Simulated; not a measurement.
# C2H3AlO at 2 levels of theory: results, times and hardware

C2H3AlO (SMILES C=[C-][Al+][OH]) has 7 atoms, and is taken here as neutral and with spin multiplicity 1. A run at the r²SCAN-D4/def2-SVP level (75 basis functions) took 1.2 s, on 1 thread of an Intel Xeon Platinum 8488C (Sapphire Rapids).

Neighbour distances include: Al–O 1.65 Å, Al–C 1.94 Å, C–C 1.33 Å, O–H 0.95 Å. Single points, computed with an electronic-structure code. Each one ran with 1 thread of an Intel Xeon Platinum 8488C (Sapphire Rapids).

| Method | Basis | Energy (hartree) | Wall time | Notes |
| --- | --- | --- | --- | --- |
| r²SCAN-D4 | def2-SVP (75 functions) | −395.27113 | 1.2 s | no search from other starts |
| HF | STO-3G (27 functions) | −389.21565 | 0.14 s |  |

No ratio is drawn from the two times, since the runs differ in settings.

The r²SCAN-D4/def2-SVP run was launched with `dft run input.yaml --threads 1 --pin off --max-ram 2610MiB --events-out events.jsonl --progress --plain --runs-dir runs`.

Times are wall-clock times, each measured once on a shared host, where other jobs can slow it. The program was a development build of December 2026, and later builds may differ in speed. Unless noted, its times include a search for a lower state from other starts. Results belong to these settings; their convergence is not shown here.
